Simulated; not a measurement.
# CH3SSn at 2 levels of theory: results, times and hardware

CH3SSn (SMILES [S-][CH]=[SnH2]) has 6 atoms, and is taken here with a charge of −1 and with spin multiplicity 1. A run at the r²SCAN-D4/def2-SVPD level (103 basis functions) finished in 1.9 s, on 2 threads of an Arm Neoverse V1. Every run below took under ten seconds.

Neighbour distances: Sn–C 2.26 Å, C–S 1.63 Å, Sn–H 1.82 to 1.83 Å, C–H 1.09 Å. Single points, run with an electronic-structure code. Each run used 2 threads of an Arm Neoverse V1.

| Method | Basis | Energy (hartree) | Wall time | Notes |
| --- | --- | --- | --- | --- |
| r²SCAN-D4 | def2-SVPD (103 functions) | −652.26986 | 1.9 s | no search from other starts; core potential |
| HF | STO-3G (44 functions) | −6395.39005 | 0.32 s |  |

No ratio is drawn from the two times, since the runs differ in settings.

The r²SCAN-D4/def2-SVPD run was launched with `dft run input.yaml --threads 2 --pin off --max-ram 4350MiB --events-out events.jsonl --progress --plain --runs-dir runs`.

Each time is the wall time of a single run on a shared host, where other jobs can slow it. The times of the program are those of a development build of December 2026. Unless noted, its times include a search for a lower state from other starts. The results hold for the settings shown, and need not be converged.
